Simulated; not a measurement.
# What r²SCAN and CCSD(T) cost for CH2OSbSi

CH2OSbSi (SMILES [CH2]1O[Si]=[Sb]1) has 6 atoms, and is taken here as neutral and with spin multiplicity 2. A run at the CCSD(T)/def2-SVP level (82 basis functions) needed 47 s, on 1 thread of an Arm Neoverse V2. Every run below took under a minute.

Neighbour distances include: Si–Sb 2.67 Å, C–Sb 2.23 Å, Si–O 1.69 Å, C–O 1.41 Å. Single points, computed with an electronic-structure code. Settings: unrestricted; core potential. Each one ran with 1 thread of an Arm Neoverse V2.
- MP2 (def2-TZVPP, 182 functions; 11 frozen orbitals): 51 s; energy −642.93532 hartree, correlation energy −0.81697 hartree
- CCSD(T) (def2-SVP, 82 functions; 11 frozen orbitals): 47 s; energy −642.41325 hartree, correlation energy −0.54678 hartree

No ratio is drawn from the two times, since the runs differ in settings. ⟨S²⟩ of the unrestricted determinant reaches 0.92, against 0.75 for a pure spin state.

Another geometry was used too. Neighbour distances include: Si–Sb 2.64 Å, C–Sb 2.20 Å, Si–O 1.64 Å, C–O 1.40 Å. Single point, computed with an electronic-structure code. Settings: def2-SVP (82 functions); unrestricted; no search from other starts; core potential. r²SCAN-D4 took 6.9 s on 1 thread of an Arm Neoverse V2. Result: energy −644.06259 hartree.

The CCSD(T)/def2-SVP run was launched with `dft run input.yaml --threads 1 --pin off --max-ram 2610MiB --events-out events.jsonl --progress --plain --runs-dir runs`.

Each time is the wall time of a single run on a host shared with other jobs, which makes it rough. The program was a development build of December 2026, and later builds may differ in speed. Unless noted, its times include a search for a lower state from other starts. Results belong to these settings; their convergence is not shown here.
